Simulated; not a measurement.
# C3H4FNSSi at 3 levels of theory: results, times and hardware

C3H4FNSSi (SMILES Fc1ncc([SiH3])s1) has 11 atoms, and is taken here as neutral and with spin multiplicity 1. A run at the CCSD(T)/def2-SVP level (126 basis functions) finished in 11 s, on 2 threads of an Intel Xeon 6975P-C (Granite Rapids).

Neighbour distances include: C–S 1.75 Å, Si–C 1.87 Å, C–F 1.32 Å, C–N 1.28 to 1.37 Å. Single points, computed with an electronic-structure code. Hardware for each run: 2 threads of an Intel Xeon 6975P-C (Granite Rapids).

| Method | Basis | Energy (hartree) | Correlation energy (hartree) | Wall time | Notes |
| --- | --- | --- | --- | --- | --- |
| MP2 | def2-TZVPP (295 functions) | −957.59685 | −1.20713 | 9.0 s | 15 frozen orbitals |
| CCSD(T) | def2-SVP (126 functions) | −956.86734 | −1.04079 | 11 s | 15 frozen orbitals |

No ratio is drawn from the two times, since the runs differ in settings.

Another geometry was used too. Neighbour distances include: C–S 1.74 to 1.75 Å, Si–C 1.88 Å, C–F 1.32 Å, C–N 1.28 to 1.35 Å. Single point, computed with an electronic-structure code. Settings: def2-SVP (126 functions); no search from other starts. r²SCAN-D4 took 1.3 s on 2 threads of an Intel Xeon 6975P-C (Granite Rapids). Result: energy −958.37762 hartree, HOMO–LUMO gap 4.71 eV.

The CCSD(T)/def2-SVP run was launched with `dft run input.yaml --threads 2 --pin off --max-ram 5220MiB --events-out events.jsonl --progress --plain --runs-dir runs`.

Each time is the wall time of a single run on a shared host, where other jobs can slow it. The program was a development build of December 2026, and later builds may differ in speed. Unless noted, its times include a search for a lower state from other starts. The results hold for the settings shown, and need not be converged.
